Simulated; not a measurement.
# Li4Al at 10 levels of theory: results, times and hardware

Li4Al has 5 atoms, and is taken here as neutral and with spin multiplicity 4, which need not be its ground state. A run at the CCSD(T)/def2-TZVPP level (118 basis functions) needed 11 s, on 4 threads of an Arm Neoverse V2, building on an earlier run. Every run below took under a minute.

Neighbour distances: Li–Al 2.58 to 2.68 Å, Li–Li 2.91 Å. Single points, run with an electronic-structure code. Settings: unrestricted; no search from other starts; started from an earlier run. Hardware for each run: 4 threads of an Arm Neoverse V2.

| Method | Basis | Energy (hartree) | Correlation energy (hartree) | Wall time | Notes |
| --- | --- | --- | --- | --- | --- |
| PBE-D4 | def2-TZVP (93 functions) | −272.23842 | – | 1.5 s |  |
| revPBE-D4 | def2-TZVP (93 functions) | −272.41558 | – | 1.5 s |  |
| r²SCAN-D4 | def2-TZVP (93 functions) | −272.41393 | – | 2.8 s |  |
| HF | def2-TZVP (93 functions) | −271.67438 | – | 0.50 s |  |
| r²SCANh-D4 | def2-TZVP (93 functions) | −272.41071 | – | 4.8 s |  |
| ωB97M-V | def2-TZVP (93 functions) | −272.38620 | – | 11 s |  |
| ωB97X-V | def2-TZVP (93 functions) | −272.36845 | – | 10 s |  |
| MP2 | def2-TZVP (93 functions) | −271.88596 | −0.21158 | 0.45 s | 5 frozen orbitals |
| RPA@PBE | def2-TZVP (93 functions) | −272.13753 | −0.48890 | 1.6 s | 5 frozen orbitals |
| CCSD(T) | def2-TZVPP (118 functions) | −271.94872 | −0.27277 | 11 s | 5 frozen orbitals |

No ratio to PBE-D4/def2-TZVP is drawn for the higher levels, because of different settings or a start from an earlier run. ⟨S²⟩ of the unrestricted determinant reaches 4.10, against 3.75 for a pure spin state. The T1 diagnostic reaches 0.056, so coupled cluster is less dependable here than usual.

The CCSD(T)/def2-TZVPP run was launched with `dft run in.yaml --threads 4 --pin off --events-out ev --progress --plain --max-ram 3916MiB`.

Times are wall-clock times, each measured once on a host shared with other jobs, which makes it rough. The program was a development build of December 2026, and later builds may differ in speed. Results belong to these settings; their convergence is not shown here.
